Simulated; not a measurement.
# Rb2SnF6 at 2 levels of theory: results, times and hardware

The system is a crystal of composition Rb2SnF6. A relaxation of cell and atoms at the r²SCAN level (9 atoms, 6×6×6 k mesh) needed 4.5 min, on 1 thread of an Arm Neoverse N1. Every run below took under five minutes.

Starting cell: 9 atoms, space group P-3m1, edges of 6.186, 6.186 and 4.939 Å, angles of 90°, 90° and 120°, 18.19 Å³ per atom. Relaxations of cell and atoms, computed with an electronic-structure code. Settings: a 6×6×6 k mesh; no spin polarisation.
- PBE (plane waves to 420 eV with PAW): 51 s on 1 thread of an Arm Neoverse V1; relaxed volume 18.37 Å³/atom, gap 5.28 eV
- r²SCAN (plane waves to 500 eV with PAW): 4.5 min on 1 thread of an Arm Neoverse N1; relaxed volume 16.81 Å³/atom, gap 6.51 eV

No cost ratio is given, since the runs differ in hardware and settings.

The r²SCAN run was launched with `dft run input.yaml --threads 1 --pin off --max-ram 2560MiB --backend cpu --events-out ev --progress --plain --runs-dir out`.

Each time is the wall time of a single run on a host shared with other jobs, which makes it rough. The times of the program are those of a development build of December 2026. Gaps are read on the k mesh, which can miss the band edges. Results belong to these settings; their convergence is not shown here.
